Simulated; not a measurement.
# Os2O4: results and run times by method

Os2O4 has 6 atoms, and is taken here as neutral and with spin multiplicity 1. A run at the CCSD(T)/def2-SVP level (120 basis functions) took 1.8 min, on 4 threads of an Arm Neoverse V2, building on an earlier run. Every run below took under five minutes.

Neighbour distances: Os–Os 2.47 Å, Os–O 1.70 Å. Single points, run with an electronic-structure code. Settings: no search from other starts; core potential; started from an earlier run. Each run used 4 threads of an Arm Neoverse V2.

| Method | Basis | Energy (hartree) | Correlation energy (hartree) | HOMO–LUMO gap (eV) | Wall time | Notes |
| --- | --- | --- | --- | --- | --- | --- |
| PBE-D4 | def2-TZVP (204 functions) | −482.32462 | – | 0.83 | 1.9 s | also forces |
| B97M-V | def2-TZVP (204 functions) | −482.34354 | – | 1.36 | 7.5 s |  |
| r²SCAN-D4 | def2-TZVP (204 functions) | −482.43542 | – | 1.15 | 3.5 s |  |
| HSE06-D4 | def2-TZVP (204 functions) | −482.08654 | – | 2.19 | 2.5 s |  |
| PBE0-D4 | def2-TZVP (204 functions) | −482.09810 | – | 2.96 | 3.4 s |  |
| PBE-QIDH | def2-TZVP (204 functions) | −481.76445 | – | – | 4.9 s | 4 frozen orbitals |
| MP2 | def2-TZVP (204 functions) | −481.25169 | −2.14225 | – | 13 s | 4 frozen orbitals |
| CCSD(T) | def2-SVP (120 functions) | −480.38493 | −1.72227 | – | 1.8 min | 4 frozen orbitals |

No ratio to PBE-D4/def2-TZVP is drawn for the higher levels, since the runs differ in settings.

The CCSD(T)/def2-SVP run was launched with `dft run in.yaml --threads 4 --pin off --events-out ev --progress --plain --max-ram 4787MiB`.

Times are wall-clock times, each measured once on a shared host, where other jobs can slow it. The program was a development build of December 2026, and later builds may differ in speed. The results hold for the settings shown, and need not be converged.
